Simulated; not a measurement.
# Timings for GaSiNH3OF: HF and r²SCAN

GaSiNH3OF has 8 atoms, and is taken here as neutral and with spin multiplicity 1. A run at the r²SCAN-D4/def2-SVP level (107 basis functions) took 1.0 s, on 2 threads of an Intel Xeon 6975P-C (Granite Rapids). Every run below took under ten seconds.

Neighbour distances include: Ga–F 1.89 Å, Si–O 1.52 Å, Si–N 1.70 Å, Si–H 1.45 Å. No bond of normal length joins GaF and SiNH3O, which come within 2.45 Å. Single points, run with an electronic-structure code. Hardware for each run: 2 threads of an Intel Xeon 6975P-C (Granite Rapids).
- r²SCAN-D4 (def2-SVP, 107 functions; no search from other starts): 1.0 s; energy −2445.41633 hartree, HOMO–LUMO gap 4.31 eV
- HF (STO-3G, 45 functions): 0.60 s; energy −2413.75418 hartree

No cost ratio is given, since the runs differ in settings.

The r²SCAN-D4/def2-SVP run was launched with `dft run input.yaml --threads 2 --pin off --max-ram 4350MiB --events-out events.jsonl --progress --plain --runs-dir runs`.

Each time is the wall time of a single run on a shared host, where other jobs can slow it. The times of the program are those of a development build of December 2026. Unless noted, its times include a search for a lower state from other starts. Results belong to these settings; their convergence is not shown here.
